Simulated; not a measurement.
# Timings for CH3ClFY: PBE, CCSD(T) and more

CH3ClFY has 7 atoms, and is taken here with a charge of +1 and with spin multiplicity 2. A run at the CCSD(T)/def2-TZVPP level (202 basis functions) needed 5.5 s, on one NVIDIA H100 GPU and 2 threads of an AMD EPYC 7R13 (Zen 3). Every run below took under a minute.

Neighbour distances: Y–Cl 2.47 Å, Y–F 1.98 Å, Y–C 2.33 Å, C–H 1.10 Å. Single points, computed with an electronic-structure code. Settings: unrestricted; core potential.

| Method | Basis | Energy (hartree) | Correlation energy (hartree) | Wall time | Hardware | Notes |
| --- | --- | --- | --- | --- | --- | --- |
| PBE-D4 | def2-TZVPP (202 functions) | −637.85453 | – | 10 s | 2 threads, AMD EPYC 7R13 (Zen 3) |  |
| r²SCAN-D4 | def2-TZVPP (202 functions) | −638.11044 | – | 14 s | 2 threads, AMD EPYC 7R13 (Zen 3) |  |
| B3LYP-D4 | def2-TZVPP (202 functions) | −638.22195 | – | 13 s | 2 threads, AMD EPYC 7R13 (Zen 3) |  |
| PBE0-D4 | def2-TZVPP (202 functions) | −637.87579 | – | 8.0 s | 2 threads, AMD EPYC 7R13 (Zen 3) |  |
| ωB97M-V | def2-TZVPP (202 functions) | −638.02913 | – | 18 s | 2 threads, AMD EPYC 7R13 (Zen 3) |  |
| B2PLYP | def2-TZVPP (202 functions) | −637.88161 | – | 14 s | 2 threads, AMD EPYC 7R13 (Zen 3) | 7 frozen orbitals |
| MP2 | def2-QZVPP (355 functions) | −637.35161 | −0.93503 | 4.1 s | 1 × NVIDIA H100 + 2 threads, AMD EPYC 7R13 (Zen 3) | 7 frozen orbitals |
| CCSD(T) | def2-TZVPP (202 functions) | −637.29103 | −0.89853 | 5.5 s | 1 × NVIDIA H100 + 2 threads, AMD EPYC 7R13 (Zen 3) | 7 frozen orbitals |

No ratio to PBE-D4/def2-TZVPP is drawn for the higher levels, because of different hardware or settings or searches for a lower state.

The CCSD(T)/def2-TZVPP run was launched with `dft run in.yaml --threads 2 --pin off --events-out ev --progress --plain --max-ram 22528MiB --backend cuda --devices 0, --max-vram 18GiB`.

Times are wall-clock times, each measured once on a shared host, where other jobs can slow it. Other jobs may have used the GPU too. The program was a development build of December 2026, and later builds may differ in speed. Unless noted, its times include a search for a lower state from other starts. The results hold for the settings shown, and need not be converged.
